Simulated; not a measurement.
# PtP2H6: results and run times by method

PtP2H6 has 9 atoms, and is taken here as neutral and with spin multiplicity 3, which need not be its ground state. A run at the PBE0-D4/def2-TZVP level (150 basis functions) needed 21 s, on 4 threads of an AMD EPYC 7B13 (Zen 3).

Neighbour distances: Pt–P 2.24 Å, P–H 1.42 Å. Single points, computed with an electronic-structure code. Settings: def2-TZVP (150 functions); unrestricted; no search from other starts; core potential. Hardware for each run: 4 threads of an AMD EPYC 7B13 (Zen 3).
- PBE-D4 (started from an earlier run): 6.5 s; energy −805.33809 hartree
- r²SCAN-D4 (started from an earlier run): 18 s; energy −805.61837 hartree
- PBE0-D4: 21 s; energy −805.35072 hartree

No ratio to PBE-D4 is drawn for r²SCAN-D4 or PBE0-D4, because of different settings or a start from an earlier run.

The PBE0-D4 run was launched with `dft run in.yaml --threads 4 --pin off --events-out ev --progress --plain --max-ram 3916MiB`.

Times are wall-clock times, each measured once on a shared host, where other jobs can slow it. The program was a development build of December 2026, and later builds may differ in speed. Results belong to these settings; their convergence is not shown here.
